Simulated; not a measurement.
How long does CCSD(T) take for C6H3ClHf?

C6H3ClHf (SMILES C#[C][Hf]([Cl])([C]#C)[C]#C) has 11 atoms, and is taken here as neutral and with spin multiplicity 1. A run at the CCSD(T)/def2-SVP level (149 basis functions) took 15 s, on 4 threads of an AMD EPYC 9R45 (Zen 5). Every run below took under a minute.

Neighbour distances: Hf–Cl 2.33 Å, Hf–C 2.16 Å, C–C 1.22 Å, C–H 1.07 Å. Single points, run with an electronic-structure code. Settings: core potential. Each one ran with 4 threads of an AMD EPYC 9R45 (Zen 5).

Method     Basis                       Energy (hartree)  Correlation energy (hartree)  HOMO–LUMO gap (eV)  Dipole (D)  Wall time  Notes
LDA        def2-TZVPP (326 functions)  −734.92651        –                             3.87                –           1.0 s
revPBE-D4  def2-TZVPP (326 functions)  −738.61176        –                             3.95                –           1.6 s
B97M-V     def2-TZVPP (326 functions)  −738.58707        –                             4.33                –           6.0 s
r²SCAN-D4  def2-TZVPP (326 functions)  −738.53598        –                             4.31                1.79        3.2 s      also forces
HSE06-D4   def2-TZVPP (326 functions)  −738.20521        –                             5.09                –           3.0 s
PBE0-D4    def2-TZVPP (326 functions)  −738.22719        –                             5.86                –           2.5 s
ωB97X-V    def2-TZVPP (326 functions)  −738.51095        –                             10.27               –           6.5 s
B2PLYP     def2-TZVPP (326 functions)  −738.26118        –                             –                   –           4.9 s      11 frozen orbitals
MP2        def2-TZVPP (326 functions)  −737.37309        −1.38789                      –                   –           3.5 s      11 frozen orbitals
RPA@PBE    def2-TZVPP (326 functions)  −738.06636        −2.17337                      –                   –           4.9 s      11 frozen orbitals
CCSD(T)    def2-SVP (149 functions)    −736.71523        −1.17199                      –                   –           15 s       11 frozen orbitals

At the same numerical settings on the same kind of machine, B2PLYP/def2-TZVPP took about 4.9 times as long as LDA/def2-TZVPP, MP2/def2-TZVPP about 3.5 times and RPA@PBE/def2-TZVPP about 4.9 times. No ratio to LDA/def2-TZVPP is drawn for r²SCAN-D4/def2-TZVPP or CCSD(T)/def2-SVP, since the runs differ in settings.

The CCSD(T)/def2-SVP run was launched with:
    dft run in.yaml --threads 4 --pin off --events-out ev --progress --plain --max-ram 11315MiB

Times are wall-clock times, each measured once on a shared host, where other jobs can slow it. The times of the program are those of a development build of December 2026. Unless noted, its times include a search for a lower state from other starts. The results hold for the settings shown, and need not be converged.
